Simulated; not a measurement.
# What revPBE0 and LC-ωPBE cost for BSiH5SeS

BSiH5SeS (SMILES SB[SiH2][SeH]) has 9 atoms, and is taken here as neutral and with spin multiplicity 3, which need not be its ground state. A run at the LC-ωPBE/aug-cc-pVTZ level (320 basis functions) finished in 57 s, on 4 threads of an Intel Xeon Platinum 8375C (Ice Lake). Every run below took under a minute.

Neighbour distances include: Si–Se 2.56 Å, B–S 1.97 Å, B–Si 2.25 Å, Se–H 1.65 Å. The geometry need not be a minimum. Single point with forces, computed with an electronic-structure code. Settings: 6-31G (72 functions); restricted open-shell; no search from other starts. revPBE0 took 2.0 s on 4 threads of an Intel Xeon Platinum 8375C (Ice Lake). Result: energy −3116.17812 hartree, dipole 1.63 D.

Another geometry was used too. Neighbour distances include: Si–Se 2.11 Å, B–S 1.62 Å, B–Si 1.85 Å, Se–H 1.35 Å. The geometry need not be a minimum. Single point with forces, run with an electronic-structure code. Settings: aug-cc-pVTZ (320 functions); unrestricted. LC-ωPBE took 57 s on 4 threads of an Intel Xeon Platinum 8375C (Ice Lake). Result: energy −3116.44402 hartree, dipole 1.78 D.

The LC-ωPBE/aug-cc-pVTZ run was launched with `dft run in.yaml --threads 4 --pin off --events-out ev --progress --plain --max-ram 10444MiB`.

Each time is the wall time of a single run on a shared host, where other jobs can slow it. The times of the program are those of a development build of December 2026. Unless noted, its times include a search for a lower state from other starts. Results belong to these settings; their convergence is not shown here.
